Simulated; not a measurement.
# The cost of calculations on C2H8N2OW

C2H8N2OW (SMILES C[O][W]([CH3])(=[NH])=[NH]) has 14 atoms, and is taken here as neutral and with spin multiplicity 1. A run at the CCSD(T)/def2-SVP level (142 basis functions) finished in 34 s, on 4 threads of an AMD EPYC 7R43 (Zen 3).

Neighbour distances include: W–O 1.88 Å, W–N 1.75 Å, W–C 2.12 Å, C–O 1.40 Å. Single points, run with an electronic-structure code. Settings: core potential. Hardware for each run: 4 threads of an AMD EPYC 7R43 (Zen 3).

| Method | Basis | Energy (hartree) | Correlation energy (hartree) | HOMO–LUMO gap (eV) | Dipole (D) | Wall time | Notes |
| --- | --- | --- | --- | --- | --- | --- | --- |
| BLYP-D4 | def2-TZVPP (323 functions) | −332.99558 | – | 4.19 | – | 2.8 s |  |
| revPBE-D4 | def2-TZVPP (323 functions) | −333.09123 | – | 4.24 | – | 2.8 s |  |
| B97M-V | def2-TZVPP (323 functions) | −333.01700 | – | 4.72 | – | 12 s |  |
| r²SCAN-D4 | def2-TZVPP (323 functions) | −332.95726 | – | 4.63 | 1.29 | 6.5 s | also forces |
| HSE06-D4 | def2-TZVPP (323 functions) | −332.72905 | – | 5.62 | – | 5.5 s |  |
| PBE0-D4 | def2-TZVPP (323 functions) | −332.74390 | – | 6.40 | – | 4.5 s |  |
| r²SCAN0-D4 | def2-TZVPP (323 functions) | −332.84475 | – | 6.67 | – | 7.0 s |  |
| PBE-QIDH | def2-TZVPP (323 functions) | −332.60110 | – | – | – | 10 s | 5 frozen orbitals |
| MP2 | def2-TZVPP (323 functions) | −332.23608 | −1.53210 | – | – | 7.5 s | 5 frozen orbitals |
| RPA@PBE | def2-TZVPP (323 functions) | −332.90831 | −2.29317 | – | – | 11 s | 5 frozen orbitals |
| CCSD(T) | def2-SVP (142 functions) | −331.60693 | −1.25090 | – | – | 34 s | 5 frozen orbitals |

With matching settings and hardware, PBE-QIDH/def2-TZVPP took about 3.6 times as long as BLYP-D4/def2-TZVPP, MP2/def2-TZVPP about 2.7 times and RPA@PBE/def2-TZVPP about 4.0 times. No ratio to BLYP-D4/def2-TZVPP is drawn for r²SCAN-D4/def2-TZVPP or CCSD(T)/def2-SVP, since the runs differ in settings.

The CCSD(T)/def2-SVP run was launched with `dft run in.yaml --threads 4 --pin off --events-out ev --progress --plain --max-ram 11315MiB`.

Each time is the wall time of a single run on a shared host, where other jobs can slow it. The times of the program are those of a development build of December 2026. Unless noted, its times include a search for a lower state from other starts. Results belong to these settings; their convergence is not shown here.
